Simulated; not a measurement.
# What PBE and r²SCAN cost for La3NTe3

The system is a crystal of composition La3NTe3. A run at the r²SCAN level (7 atoms, 6×6×6 k mesh) finished in 2.2 min, on 1 thread of an Arm Neoverse N1. Every run below took under ten minutes.

Cell: 7 atoms, space group R-3m, edges of 6.541 Å, angles of 85.1°, 39.56 Å³ per atom. Single points with forces and stress, run with an electronic-structure code. Settings: a 6×6×6 k mesh; no spin polarisation. Hardware for each run: 1 thread of an Arm Neoverse N1.

| Method | Basis | Gap (eV) | Pressure (GPa) | Largest force (eV/Å) | Wall time | Notes |
| --- | --- | --- | --- | --- | --- | --- |
| PBE | PAW, 420 eV | 0.61 | 0.0 | 0.003 | 6.2 min | also bands on a path, DOS, Bader charges and populations |
| r²SCAN | PAW, 500 eV | 0.92 | −0.2 | 0.214 | 2.2 min |  |

No ratio is drawn from the two times, since the runs differ in settings.

The r²SCAN run was launched with `dft run input.yaml --threads 1 --pin off --max-ram 2560MiB --backend cpu --events-out ev --progress --plain --runs-dir out`.

Times are wall-clock times, each measured once on a host shared with other jobs, which makes it rough. The program was a development build of December 2026, and later builds may differ in speed. Gaps are read on the k mesh, which can miss the band edges. The results hold for the settings shown, and need not be converged.
